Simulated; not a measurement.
The cost of calculations on C2H6FO2

C2H6FO2 (SMILES OC[OH+]CF) has 11 atoms, and is taken here with a charge of +1 and with spin multiplicity 1. A run at the r²SCAN-D4/def2-SVP level (100 basis functions) took 1.6 s, on 2 threads of an Arm Neoverse V2. Every run below took under ten seconds.

Neighbour distances: C–F 1.34 Å, C–O 1.31 to 1.64 Å, O–H 0.97 to 0.98 Å, C–H 1.09 to 1.10 Å. Single points, computed with an electronic-structure code. Hardware for each run: 2 threads of an Arm Neoverse V2.

Method     Basis                     Energy (hartree)  Wall time  Notes
r²SCAN-D4  def2-SVP (100 functions)  −329.37829        1.6 s      no search from other starts
HF         STO-3G (31 functions)     −323.79995        0.12 s

No cost ratio is given, since the runs differ in settings.

The r²SCAN-D4/def2-SVP run was launched with:
    dft run input.yaml --threads 2 --pin off --max-ram 4350MiB --events-out events.jsonl --progress --plain --runs-dir runs

Times are wall-clock times, each measured once on a host shared with other jobs, which makes it rough. The program was a development build of December 2026, and later builds may differ in speed. Unless noted, its times include a search for a lower state from other starts. The results hold for the settings shown, and need not be converged.
